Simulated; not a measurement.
# What r²SCAN and CCSD(T) cost for C6H9N

C6H9N (SMILES CC1(C#N)CCC1) has 16 atoms, and is taken here as neutral and with spin multiplicity 1. A run at the CCSD(T)/def2-SVP level (143 basis functions) finished in 76 s, on 2 threads of an Intel Xeon at 2.5 GHz (Skylake/Cascade Lake). Every run below took under five minutes.

Neighbour distances: C–N 1.16 Å, C–C 1.46 to 1.57 Å, C–H 1.10 Å. Single points, computed with an electronic-structure code. Hardware for each run: 2 threads of an Intel Xeon at 2.5 GHz (Skylake/Cascade Lake).
- MP2 (def2-TZVPP, 343 functions; 7 frozen orbitals): 47 s; energy −288.15868 hartree, correlation energy −1.18905 hartree
- CCSD(T) (def2-SVP, 143 functions; 7 frozen orbitals): 76 s; energy −287.73158 hartree, correlation energy −1.07871 hartree

No cost ratio is given, since the runs differ in settings.

Another geometry was used too. Neighbour distances: C–N 1.14 Å, C–C 1.44 to 1.55 Å, C–H 1.09 Å. Single point, run with an electronic-structure code. Settings: def2-SVP (143 functions); no search from other starts. r²SCAN-D4 took 6.3 s on 2 threads of an Intel Xeon at 2.5 GHz (Skylake/Cascade Lake). Result: energy −288.37609 hartree, HOMO–LUMO gap 7.96 eV.

The CCSD(T)/def2-SVP run was launched with `dft run input.yaml --threads 2 --pin off --max-ram 5220MiB --events-out events.jsonl --progress --plain --runs-dir runs`.

Times are wall-clock times, each measured once on a host shared with other jobs, which makes it rough. The times of the program are those of a development build of December 2026. Unless noted, its times include a search for a lower state from other starts. The results hold for the settings shown, and need not be converged.
